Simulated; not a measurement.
# The cost of calculations on C4H10Cl2O2Zr

C4H10Cl2O2Zr has 19 atoms, and is taken here with a charge of −1 and with spin multiplicity 2. A run at the PBE-QIDH/def2-TZVPD level (450 basis functions) finished in 12 s, on one NVIDIA H100 GPU and 2 threads of an AMD EPYC 7R13 (Zen 3), building on an earlier run. Every run below took under a minute.

Neighbour distances include: Zr–Cl 2.37 Å, Zr–O 1.89 Å, C–O 1.40 Å, C–C 1.51 Å. Single points, computed with an electronic-structure code. Settings: def2-TZVPD (450 functions); unrestricted; no search from other starts; core potential. Each run used one NVIDIA H100 GPU and 2 threads of an AMD EPYC 7R13 (Zen 3).

| Method | Energy (hartree) | Wall time | Notes |
| --- | --- | --- | --- |
| PBE-D4 | −1276.06772 | 8.0 s | started from an earlier run |
| PBE0-D4 | −1276.13126 | 17 s |  |
| PBE-QIDH | −1275.82824 | 12 s | 16 frozen orbitals; started from an earlier run |

No ratio to PBE-D4 is drawn for PBE0-D4 or PBE-QIDH, because of different settings or a start from an earlier run. The highest filled level lies above zero in at least one run, where the extra charge is then held only by the finite basis.

The PBE-QIDH run was launched with `dft run in.yaml --threads 2 --pin off --events-out ev --progress --plain --max-ram 32768MiB --backend cuda --devices 0, --max-vram 18GiB`.

Times are wall-clock times, each measured once on a shared host, where other jobs can slow it. Other jobs may have used the GPU too. The times of the program are those of a development build of December 2026. Results belong to these settings; their convergence is not shown here.
